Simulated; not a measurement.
# Timings for WSi: PBE, CCSDT(Q) and more

WSi has 2 atoms, and is taken here with a charge of +1 and with spin multiplicity 2. A run at the CCSDT(Q)/def2-TZVPP level (98 basis functions) took 82 s, on one NVIDIA H100 GPU and 2 threads of an AMD EPYC 7R13 (Zen 3).

Neighbour distances: W–Si 2.36 Å. Single points, computed with an electronic-structure code. Settings: def2-TZVPP (98 functions); core potential.

| Method | Energy (hartree) | Correlation energy (hartree) | Wall time | Hardware | Notes |
| --- | --- | --- | --- | --- | --- |
| BLYP | −356.12105 | – | 33 s | 1 × NVIDIA H100 + 2 threads, AMD EPYC 7R13 (Zen 3) | unrestricted |
| PBE | −356.00986 | – | 76 s | 1 × NVIDIA H100 + 2 threads, AMD EPYC 7R13 (Zen 3) | unrestricted |
| r²SCAN | −356.12591 | – | 34 s | 1 × NVIDIA H100 + 2 threads, AMD EPYC 7R13 (Zen 3) | unrestricted |
| HF | −354.95288 | – | 50 s | 1 thread, AMD EPYC 7R13 (Zen 3) | unrestricted |
| B3LYP | −356.15803 | – | 54 s | 1 × NVIDIA H100 + 2 threads, AMD EPYC 7R13 (Zen 3) | unrestricted |
| PBE0 | −355.97963 | – | 17 s | 1 × NVIDIA H100 + 2 threads, AMD EPYC 7R13 (Zen 3) | unrestricted |
| ωB97M-V | −355.99664 | – | 86 s | 1 × NVIDIA H100 + 2 threads, AMD EPYC 7R13 (Zen 3) | unrestricted |
| B2PLYP | −355.80045 | – | 15 s | 1 × NVIDIA H100 + 2 threads, AMD EPYC 7R13 (Zen 3) | 9 frozen orbitals; unrestricted |
| RPA@PBE | −355.29929 | −0.41498 | 37 s | 1 × NVIDIA H100 + 2 threads, AMD EPYC 7R13 (Zen 3) | 9 frozen orbitals; unrestricted |
| CCSD(T) | −355.16577 | −0.28013 | 62 s | 1 × NVIDIA H100 + 2 threads, AMD EPYC 7R13 (Zen 3) | 9 frozen orbitals; restricted open-shell |
| CCSDT(Q) | −355.17013 | −0.28448 | 82 s | 1 × NVIDIA H100 + 2 threads, AMD EPYC 7R13 (Zen 3) | 9 frozen orbitals; restricted open-shell |

No ratio to PBE is drawn for the higher levels, because of different settings or searches for a lower state. ⟨S²⟩ of the unrestricted determinant reaches 3.43, against 0.75 for a pure spin state. CCSDT(Q) lies 4.36 millihartree below CCSD(T). The T1 diagnostic reaches 0.091, so coupled cluster is less dependable here than usual.

The CCSDT(Q) run was launched with `dft run in.yaml --threads 2 --pin off --events-out ev --progress --plain --max-ram 24576MiB --backend cuda --devices 0, --max-vram 18GiB`.

Each time is the wall time of a single run on a shared host, where other jobs can slow it. Other jobs may have used the GPU too. The program was a development build of December 2026, and later builds may differ in speed. Unless noted, its times include a search for a lower state from other starts. The results hold for the settings shown, and need not be converged.
